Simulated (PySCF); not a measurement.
# What BP86 and PBE0 cost for BSiAsH6O

BSiAsH6O (SMILES [SiH3]OB[AsH2]) has 10 atoms, and is taken here as neutral and with spin multiplicity 1. An NMR calculation at the PBE0/pcSseg-1 level (129 basis functions) finished in 37 s in PySCF, on 1 thread of an Intel Xeon at 2.5 GHz. Every run below took under a minute.

Neighbour distances include: B–As 2.04 Å, Si–O 1.61 Å, B–O 1.31 Å, As–H 1.50 to 1.51 Å. NMR calculations, run with PySCF 2.14.0 (with in-house routines). Settings: density fitting.

| Method | Basis | Mean H shielding (ppm) | HOMO–LUMO gap (eV) | Wall time | Hardware | Notes |
| --- | --- | --- | --- | --- | --- | --- |
| BP86 | STO-3G (43 functions) | 30.12 | 4.98 | 4.3 s | 1 thread, Arm Neoverse N1 |  |
| revPBE | pcSseg-1 (129 functions) | 27.07 | 4.31 | 24 s | 1 thread, Arm Neoverse N1 | also field gradients and a triplet excitation |
| PBE0 | pcSseg-1 (129 functions) | 27.10 | 6.37 | 37 s | 1 thread, Intel Xeon at 2.5 GHz | also field gradients |

No ratio to BP86/STO-3G is drawn for PBE0/pcSseg-1, since the runs differ in hardware and settings.

Each time is the wall time of a single run on a host shared with other jobs, which makes it rough. The results hold for the settings shown, and need not be converged.
